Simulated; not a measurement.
# C2H8As2 at 2 levels of theory: results, times and hardware

C2H8As2 (SMILES C[AsH]C[AsH2]) has 12 atoms, and is taken here as neutral and with spin multiplicity 1. A run at the r²SCAN-D4/def2-SVP level (132 basis functions) finished in 8.8 s, on 2 threads of an AMD EPYC (Zen 3).

Neighbour distances: C–As 1.97 to 1.99 Å, As–H 1.50 to 1.52 Å, C–H 1.09 to 1.10 Å. Single points, computed with an electronic-structure code. Each run used 2 threads of an AMD EPYC (Zen 3).
- r²SCAN-D4 (def2-SVP, 132 functions; no search from other starts): 8.8 s; energy −4552.08913 hartree
- HF (STO-3G, 54 functions): 2.1 s; energy −4498.05455 hartree

No cost ratio is given, since the runs differ in settings.

The r²SCAN-D4/def2-SVP run was launched with `dft run input.yaml --threads 2 --pin off --max-ram 4350MiB --events-out events.jsonl --progress --plain --runs-dir runs`.

Times are wall-clock times, each measured once on a host shared with other jobs, which makes it rough. The program was a development build of December 2026, and later builds may differ in speed. Unless noted, its times include a search for a lower state from other starts. Results belong to these settings; their convergence is not shown here.
